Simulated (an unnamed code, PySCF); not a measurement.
# C3H9B at 14 levels of theory: results, times and hardware

C3H9B has 13 atoms, and is taken here as neutral and with spin multiplicity 1. A run at the RPA@PBE/def2-SVP level (101 basis functions) took 18 s in the unnamed code, on 1 thread of an Arm Neoverse V1.

Neighbour distances: B–C 1.57 Å, C–H 1.10 to 1.11 Å. Single points, computed with the unnamed code. Hardware for each run: one NVIDIA H100 GPU and 2 threads of an AMD EPYC 7R13 (Zen 3).

| Method | Basis | Energy (hartree) | Wall time | Notes |
| --- | --- | --- | --- | --- |
| PBE-D4 | def2-TZVPP | −144.43833 | 1.5 s | also forces |
| r²SCAN-D4 | def2-TZVPP | −144.56088 | 1.7 s | also forces |
| B3LYP-D4 | def2-TZVPP | −144.68494 | 1.7 s | also forces |
| PBE0-D4 | def2-QZVPP | −144.48091 | 1.9 s | also forces |
| ωB97M-V | def2-QZVPP | −144.56773 | 3.2 s | also forces |
| PBE-QIDH | def2-TZVPP | −144.44626 | 1.9 s |  |
| MP2 | def2-QZVPP | −144.28446 | 2.3 s |  |
| CCSD(T) | def2-QZVPP | −144.35613 | 27 s |  |

No ratio to PBE-D4/def2-TZVPP is drawn for the higher levels, because of different settings or a GPU on a shared host.

Another geometry was used too. Neighbour distances: B–C 1.57 Å, C–H 1.09 to 1.10 Å. Single points, computed with the unnamed code. Settings: def2-SVP (101 functions). Each one ran with 1 thread of an Arm Neoverse V1.

| Method | Energy (hartree) | Correlation energy (hartree) | HOMO–LUMO gap (eV) | Wall time | Notes |
| --- | --- | --- | --- | --- | --- |
| SVWN5 | −143.04703 | – | 5.81 | 6.6 s |  |
| HF | −143.44466 | – | 15.75 | 4.5 s |  |
| RPA@PBE | −144.32663 | −0.90775 | – | 18 s | 4 frozen orbitals |

At the same numerical settings on the same kind of machine, RPA@PBE took about 2.8 times as long as SVWN5.

Neighbour distances: B–C 1.57 Å, C–H 1.10 to 1.11 Å. Single points, run with PySCF 2.14.0 (with in-house routines). Settings: def2-TZVP (178 functions); density fitting. Hardware for each run: 1 thread of an Arm Neoverse V1.

| Method | Energy (hartree) | HOMO–LUMO gap (eV) | Dipole (D) |
| --- | --- | --- | --- |
| PBE-D3(BJ) | −144.43597 | 5.96 | 0.10 |
| M06-L | −144.63890 | 6.92 | 0.07 |
| HF | −143.59565 | 14.83 | 0.05 |
| PBE0-D3(BJ) | −144.47003 | 8.38 | 0.09 |

Neighbour distances at the start: B–C 1.58 Å, C–H 1.09 Å. Geometry optimisations, computed with the unnamed code. Settings: def2-SVP (101 functions); no search from other starts.

| Method | Energy (hartree) | HOMO–LUMO gap (eV) | Dipole (D) | Wall time | Hardware |
| --- | --- | --- | --- | --- | --- |
| r²SCAN-D4 | −144.39821 | 6.63 | 0.01 | 9.5 s | 4 threads, Arm Neoverse V1 |
| PBE0-D4 | −144.31620 | 8.36 | 0.04 | 7.0 s | 2 threads, Arm Neoverse V2 |

No ratio is drawn from the two times, since the runs differ in hardware.

The RPA@PBE/def2-SVP run was launched with `dft run in.yaml --threads 1 --pin off --max-ram 3480MiB --events-out events.jsonl --progress --plain --runs-dir runs`.

Each time is the wall time of a single run on a host shared with other jobs, which makes it rough. Other jobs may have used the GPU too. The unnamed code was a development build of December 2026, and later builds may differ in speed. Unless noted, its times include a search for a lower state from other starts. The results hold for the settings shown, and need not be converged.
